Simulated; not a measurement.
# What HF and r²SCAN cost for CH6AlOSn

CH6AlOSn has 10 atoms, and is taken here with a charge of +1 and with spin multiplicity 1. A run at the r²SCAN-D4/def2-SVP level (102 basis functions) needed 3.6 s, on 2 threads of an Intel Xeon at 2.5 GHz (Skylake/Cascade Lake).

Neighbour distances include: Al–O 1.62 Å, C–O 1.42 Å, Sn–H 2.00 Å, Al–H 1.61 to 1.62 Å. No bond of normal length joins CH5AlO and SnH, which come within 2.73 Å. Single points, run with an electronic-structure code. Each one ran with 2 threads of an Intel Xeon at 2.5 GHz (Skylake/Cascade Lake).

| Method | Basis | Energy (hartree) | Wall time | Notes |
| --- | --- | --- | --- | --- |
| r²SCAN-D4 | def2-SVP (102 functions) | −573.18514 | 3.6 s | no search from other starts; core potential |
| HF | STO-3G (52 functions) | −6316.77573 | 1.3 s |  |

No cost ratio is given, since the runs differ in settings.

The r²SCAN-D4/def2-SVP run was launched with `dft run input.yaml --threads 2 --pin off --max-ram 4350MiB --events-out events.jsonl --progress --plain --runs-dir runs`.

Times are wall-clock times, each measured once on a host shared with other jobs, which makes it rough. The times of the program are those of a development build of December 2026. Unless noted, its times include a search for a lower state from other starts. Results belong to these settings; their convergence is not shown here.
